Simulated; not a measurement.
# The cost of calculations on C6H4FNO

C6H4FNO (SMILES O=Cc1cccc(F)n1) has 13 atoms, and is taken here as neutral and with spin multiplicity 1. A run at the CCSD(T)/def2-SVP level (146 basis functions) finished in 2.0 min, on 2 threads of an Intel Xeon at 2.5 GHz (Skylake/Cascade Lake).

Neighbour distances include: C–F 1.33 Å, C–O 1.21 Å, C–N 1.31 to 1.34 Å, C–C 1.39 to 1.49 Å. Single points, computed with an electronic-structure code. Each run used 2 threads of an Intel Xeon at 2.5 GHz (Skylake/Cascade Lake).
- PBE0 (def2-SVPD, 218 functions; also forces): 21 s; energy −460.03543 hartree, HOMO–LUMO gap 5.32 eV, dipole 3.37 D
- MP2 (def2-TZVPP, 335 functions; 9 frozen orbitals): 51 s; energy −460.05264 hartree, correlation energy −1.59392 hartree
- CCSD(T) (def2-SVP, 146 functions; 9 frozen orbitals): 2.0 min; energy −459.29655 hartree, correlation energy −1.36927 hartree

No ratio to PBE0/def2-SVPD is drawn for MP2/def2-TZVPP or CCSD(T)/def2-SVP, since the runs differ in settings.

Another geometry was used too. Neighbour distances include: C–F 1.34 Å, C–O 1.20 Å, C–N 1.31 to 1.33 Å, C–C 1.38 to 1.48 Å. Single point, run with an electronic-structure code. Settings: def2-SVP (146 functions); no search from other starts. r²SCAN-D4 took 5.4 s on 2 threads of an Intel Xeon at 2.5 GHz (Skylake/Cascade Lake). Result: energy −460.27269 hartree, HOMO–LUMO gap 3.19 eV.

The CCSD(T)/def2-SVP run was launched with `dft run input.yaml --threads 2 --pin off --max-ram 5220MiB --events-out events.jsonl --progress --plain --runs-dir runs`.

Times are wall-clock times, each measured once on a host shared with other jobs, which makes it rough. The program was a development build of December 2026, and later builds may differ in speed. Unless noted, its times include a search for a lower state from other starts. The results hold for the settings shown, and need not be converged.
